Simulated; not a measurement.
# The cost of calculations on Si15C15Te

The system is a supercell of composition Si15C15Te with a charge of −1 per cell. A run at the HSE06 level (31 atoms, 1×1×1 shifted k mesh) finished in 45 s, on one NVIDIA H100 GPU and 2 threads of an AMD EPYC 7R13 (Zen 3), building on an earlier run. Every run below took under a minute.

Cell: 31 atoms, edges of 7.586 Å, angles of 109.5°, 10.84 Å³ per atom. Single points with forces, computed with an electronic-structure code. Settings: a 1×1×1 shifted k mesh; spin-polarised; total moment held. Each one ran with one NVIDIA H100 GPU and 2 threads of an AMD EPYC 7R13 (Zen 3).
- PBE (plane waves to 550 eV with PAW (an earlier set)): 4.3 s; gap 0.24 eV, largest force 0.009 eV/Å, net moment 1.00 μB
- r²SCAN (plane waves to 500 eV with PAW (an earlier set)): 6.8 s; gap 0.44 eV, largest force 0.413 eV/Å, net moment 1.00 μB
- HSE06 (plane waves to 420 eV with PAW (an earlier set); started from an earlier run; also populations, field gradients and analysis of states): 45 s; largest force 0.250 eV/Å

No ratio to PBE is drawn for r²SCAN or HSE06, since the runs differ in settings. At one k point in this cell, the results of HSE06 may be off.

Each time is the wall time of a single run on a shared host, where other jobs can slow it. Other jobs may have used the GPU too. The times of the program are those of a development build of December 2026. With spin, its times can include a search for a lower state. Gaps lie between the cell's highest filled and lowest empty level on the k mesh. The 1×1×1 mesh is coarse, and a denser one would cost more. The results hold for the settings shown, and need not be converged.
